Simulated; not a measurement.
# C16H10: results and run times by method

C16H10 (SMILES c1ccc2c(c1)-c1ccc3ccccc3c1-2) has 26 atoms, and is taken here as neutral and with spin multiplicity 3, which need not be its ground state. A run at the PBE0-D4/def2-SVP level (274 basis functions) took 23 s, on 4 threads of an Arm Neoverse V1. Every run below took under five minutes.

Neighbour distances: C–C 1.38 to 1.51 Å, C–H 1.10 Å. Single points, run with an electronic-structure code. Settings: def2-SVP (274 functions); unrestricted; no search from other starts. Each run used 4 threads of an Arm Neoverse V1.

| Method | Energy (hartree) | Dipole (D) | Wall time | Notes |
| --- | --- | --- | --- | --- |
| PBE-D4 | −614.43254 | – | 13 s | started from an earlier run |
| PBE0-D4 | −614.47640 | – | 23 s |  |
| ωB97 | −615.02793 | 0.56 | 1.8 min | also forces |

No ratio to PBE-D4 is drawn for PBE0-D4 or ωB97, since the runs differ in settings.

The PBE0-D4 run was launched with `dft run in.yaml --threads 4 --pin off --events-out ev --progress --plain --max-ram 9574MiB`.

Times are wall-clock times, each measured once on a shared host, where other jobs can slow it. The times of the program are those of a development build of December 2026. The results hold for the settings shown, and need not be converged.
